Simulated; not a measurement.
# What PBE and CCSD(T) cost for CH3OSe

CH3OSe (SMILES C1[OH+][Se]1) has 6 atoms, and is taken here with a charge of +1 and with spin multiplicity 1. A run at the CCSD(T)/def2-TZVPP level (152 basis functions) took 16 s, on 2 threads of an AMD EPYC 9R45 (Zen 5).

Neighbour distances include: Se–O 1.94 Å, C–Se 1.91 Å, C–O 1.46 Å, O–H 0.98 Å. Single points, run with an electronic-structure code. Settings: def2-TZVPP (152 functions). Each run used 2 threads of an AMD EPYC 9R45 (Zen 5).

| Method | Energy (hartree) | Correlation energy (hartree) | HOMO–LUMO gap (eV) | Wall time | Notes |
| --- | --- | --- | --- | --- | --- |
| PBE-D4 | −2515.88011 | – | – | 0.80 s |  |
| r²SCAN-D4 | −2516.28814 | – | – | 1.4 s |  |
| B3LYP-D4 | −2516.40326 | – | – | 1.1 s |  |
| PBE0-D4 | −2515.95288 | – | 3.80 | 1.1 s |  |
| ωB97M-V | −2516.18652 | – | – | 3.1 s |  |
| CCSD(T) | −2514.71709 | −0.70741 | – | 16 s | 11 frozen orbitals |

With matching settings and hardware, ωB97M-V took about 2.2 times as long as r²SCAN-D4, and CCSD(T) about 11 times.

The CCSD(T) run was launched with `dft run in.yaml --threads 2 --pin off --events-out ev --progress --plain --max-ram 4352MiB`.

Times are wall-clock times, each measured once on a shared host, where other jobs can slow it. The times of the program are those of a development build of December 2026. Unless noted, its times include a search for a lower state from other starts. Results belong to these settings; their convergence is not shown here.
